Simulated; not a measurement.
# How long does r²SCAN take for Sr2Cu2ZnSe2O2?

The system is a crystal of composition Sr2Cu2ZnSe2O2. A relaxation of cell and atoms at the r²SCAN level (9 atoms, 12×12×12 k mesh) took 8.3 min, on 4 threads of an Arm Neoverse V1. Every run below took under ten minutes.

Starting cell: 9 atoms, space group I4/mmm, edges of 9.723 Å, angles of 155.7°, 155.7° and 34.6°, 17.26 Å³ per atom. Relaxations of cell and atoms, run with an electronic-structure code. Settings: a 12×12×12 k mesh; no spin polarisation. Each run used 4 threads of an Arm Neoverse V1.

| Method | Basis | Relaxed volume (Å³/atom) | Gap (eV) | Wall time |
| --- | --- | --- | --- | --- |
| LDA | PAW, 420 eV | 15.70 | 0.81 | 6.2 min |
| PBE-D3(BJ) | PAW, 420 eV | 16.48 | 0.73 | 6.0 min |
| r²SCAN | PAW, 500 eV | 16.81 | 1.15 | 8.3 min |

No ratio to PBE-D3(BJ) is drawn for r²SCAN, since the runs differ in settings.

The r²SCAN run was launched with `dft run input.yaml --threads 4 --pin off --max-ram 10240MiB --backend cpu --events-out ev --progress --plain --runs-dir out`.

Times are wall-clock times, each measured once on a host shared with other jobs, which makes it rough. The program was a development build of December 2026, and later builds may differ in speed. Gaps are read on the k mesh, which can miss the band edges. Results belong to these settings; their convergence is not shown here.
